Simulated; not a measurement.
# The cost of calculations on GaGeSiH6

GaGeSiH6 (SMILES [SiH3][Ga+][GeH3]) has 9 atoms, and is taken here with a charge of +1 and with spin multiplicity 1. A run at the CCSD(T)/def2-SVP level (112 basis functions) needed 11 s, on 1 thread of an Intel Xeon 6975P-C (Granite Rapids). Every run below took under a minute.

Neighbour distances: Ga–Ge 2.52 Å, Ga–Si 2.48 Å, Ge–H 1.54 Å, Si–H 1.48 Å. Single points, run with an electronic-structure code. Each one ran with 1 thread of an Intel Xeon 6975P-C (Granite Rapids).

| Method | Basis | Energy (hartree) | Correlation energy (hartree) | HOMO–LUMO gap (eV) | Wall time | Notes |
| --- | --- | --- | --- | --- | --- | --- |
| PBE0 | def2-TZVPD (205 functions) | −4294.05590 | – | 4.97 | 8.7 s | also forces |
| MP2 | def2-TZVPP (222 functions) | −4291.39494 | −0.58084 | – | 6.3 s | 23 frozen orbitals |
| CCSD(T) | def2-SVP (112 functions) | −4290.76723 | −0.57087 | – | 11 s | 23 frozen orbitals |

No ratio to PBE0/def2-TZVPD is drawn for MP2/def2-TZVPP or CCSD(T)/def2-SVP, since the runs differ in settings.

Another geometry was used too. Neighbour distances: Ga–Ge 2.56 Å, Ga–Si 2.57 Å, Ge–H 1.51 to 1.52 Å, Si–H 1.47 to 1.48 Å. Single point, run with an electronic-structure code. Settings: def2-SVP (112 functions); no search from other starts. r²SCAN-D4 took 1.9 s on 1 thread of an Intel Xeon 6975P-C (Granite Rapids). Result: energy −4294.03316 hartree, HOMO–LUMO gap 3.78 eV.

The CCSD(T)/def2-SVP run was launched with `dft run input.yaml --threads 1 --pin off --max-ram 2610MiB --events-out events.jsonl --progress --plain --runs-dir runs`.

Each time is the wall time of a single run on a shared host, where other jobs can slow it. The program was a development build of December 2026, and later builds may differ in speed. Unless noted, its times include a search for a lower state from other starts. The results hold for the settings shown, and need not be converged.
